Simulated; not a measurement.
# What B3LYP5 and HSE06 cost for C2H4FNSi

C2H4FNSi has 9 atoms, and is taken here with a charge of −1 and with spin multiplicity 2. A run at the HSE06/pcseg-2 level (210 basis functions) needed 45 s, on 2 threads of an Arm Neoverse V1. Every run below took under a minute.

Neighbour distances include: Si–N 1.79 Å, Si–C 1.83 to 2.17 Å, C–F 1.32 Å, C–N 1.39 Å. Single points, computed with an electronic-structure code. Settings: unrestricted. Each one ran with 2 threads of an Arm Neoverse V1.
- B3LYP5 (def2-SVP, 94 functions; also forces): 20 s; energy −522.16145 hartree
- HSE06 (pcseg-2, 210 functions): 45 s; energy −522.34912 hartree

No ratio is drawn from the two times, since the runs differ in settings.

The HSE06/pcseg-2 run was launched with `dft run in.yaml --threads 2 --pin off --events-out ev --progress --plain --max-ram 4352MiB`.

Times are wall-clock times, each measured once on a host shared with other jobs, which makes it rough. The times of the program are those of a development build of December 2026. Unless noted, its times include a search for a lower state from other starts. The results hold for the settings shown, and need not be converged.
